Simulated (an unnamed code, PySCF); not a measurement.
# How long does CCSD(T) take for C6H2Cl2O2?

C6H2Cl2O2 (SMILES O=C1C=C(Cl)C(=O)C=C1Cl) has 12 atoms, and is taken here as neutral and with spin multiplicity 1. A run at the CCSD(T)/def2-SVP level (158 basis functions) needed 2.0 min in the unnamed code, on 2 threads of an Arm Neoverse V1.

Neighbour distances: C–Cl 1.71 Å, C–O 1.22 Å, C–C 1.35 to 1.51 Å, C–H 1.09 Å. Single points, computed with the unnamed code. Each one ran with 2 threads of an Arm Neoverse V1.
- MP2 (def2-TZVPP, 360 functions; 18 frozen orbitals): 34 s; energy −1298.96454 hartree, correlation energy −1.74508 hartree
- CCSD(T) (def2-SVP, 158 functions; 18 frozen orbitals): 2.0 min; energy −1297.94997 hartree, correlation energy −1.48747 hartree

No ratio is drawn from the two times, since the runs differ in settings.

Another geometry was used too. Neighbour distances: C–Cl 1.71 Å, C–O 1.21 Å, C–C 1.34 to 1.50 Å, C–H 1.09 Å. TDDFT calculation with polarisability, computed with PySCF 2.14.0 (with in-house routines). Settings: def2-SVPD (236 functions); density fitting; continuum solvent, acetone; CAM-B3LYP (6 singlets). Result: lowest singlet excitation 3.18 eV, HOMO–LUMO gap 6.48 eV.

Another geometry was used too. Neighbour distances: C–Cl 1.70 Å, C–O 1.21 Å, C–C 1.34 to 1.50 Å, C–H 1.08 Å. Single point, computed with the unnamed code. Settings: def2-SVP (158 functions); no search from other starts. r²SCAN-D4 took 5.1 s on 2 threads of an Arm Neoverse V1. Result: energy −1299.82409 hartree, HOMO–LUMO gap 2.28 eV.

The CCSD(T)/def2-SVP run was launched with `dft run input.yaml --threads 2 --pin off --max-ram 5220MiB --events-out events.jsonl --progress --plain --runs-dir runs`.

Each time is the wall time of a single run on a host shared with other jobs, which makes it rough. The unnamed code was a development build of December 2026, and later builds may differ in speed. Unless noted, its times include a search for a lower state from other starts. Results belong to these settings; their convergence is not shown here.
